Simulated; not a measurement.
# The cost of calculations on MgCd2

The system is a crystal of composition MgCd2. A relaxation of cell and atoms at the r²SCAN+rVV10 level (6 atoms, 4×4×8 k mesh) finished in 1.7 min, on 2 threads of an Arm Neoverse V2. Every run below took under five minutes.

Starting cell: 6 atoms, space group Immm, edges of 7.968, 5.096 and 3.232 Å, angles of 90°, 21.87 Å³ per atom. Relaxation of cell and atoms, computed with an electronic-structure code. Settings: plane waves to 500 eV with PAW; a 4×4×8 k mesh; no spin polarisation. r²SCAN+rVV10 took 1.7 min on 2 threads of an Arm Neoverse V2. Result: relaxed volume 22.10 Å³/atom, no gap.

Starting cell: 6 atoms, space group Pnnm, edges of 5.731, 5.844 and 3.816 Å, angles of 90°, 21.30 Å³ per atom. Relaxation of cell and atoms, run with an electronic-structure code. Settings: plane waves to 420 eV with PAW; a 4×4×6 k mesh; no spin polarisation. PBEsol took 2.8 min on 2 threads of an Arm Neoverse V2. Result: relaxed volume 21.87 Å³/atom, no gap.

The r²SCAN+rVV10 run was launched with `dft run input.yaml --threads 2 --pin off --max-ram 2211MiB --backend cpu --events-out ev --progress --plain --runs-dir out`.

Each time is the wall time of a single run on a host shared with other jobs, which makes it rough. The program was a development build of December 2026, and later builds may differ in speed. Results belong to these settings; their convergence is not shown here.
